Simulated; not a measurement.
# GaGeSiH4Cl at 2 levels of theory: results, times and hardware

GaGeSiH4Cl has 8 atoms, and is taken here as neutral and with spin multiplicity 1. A run at the r²SCAN-D4/def2-SVP level (120 basis functions) needed 2.4 s, on 2 threads of an Intel Xeon Platinum 8259CL (Cascade Lake). Every run below took under ten seconds.

Neighbour distances include: Ga–Ge 2.46 Å, Ga–Cl 2.35 Å, Ga–Si 2.53 Å, Si–Cl 2.37 Å. Single points, run with an electronic-structure code. Each one ran with 2 threads of an Intel Xeon Platinum 8259CL (Cascade Lake).
- r²SCAN-D4 (def2-SVP, 120 functions; no search from other starts): 2.4 s; energy −4753.14009 hartree, HOMO–LUMO gap 2.68 eV
- HF (STO-3G, 58 functions): 1.6 s; energy −4695.06773 hartree

No cost ratio is given, since the runs differ in settings.

The r²SCAN-D4/def2-SVP run was launched with `dft run input.yaml --threads 2 --pin off --max-ram 4350MiB --events-out events.jsonl --progress --plain --runs-dir runs`.

Each time is the wall time of a single run on a shared host, where other jobs can slow it. The program was a development build of December 2026, and later builds may differ in speed. Unless noted, its times include a search for a lower state from other starts. The results hold for the settings shown, and need not be converged.
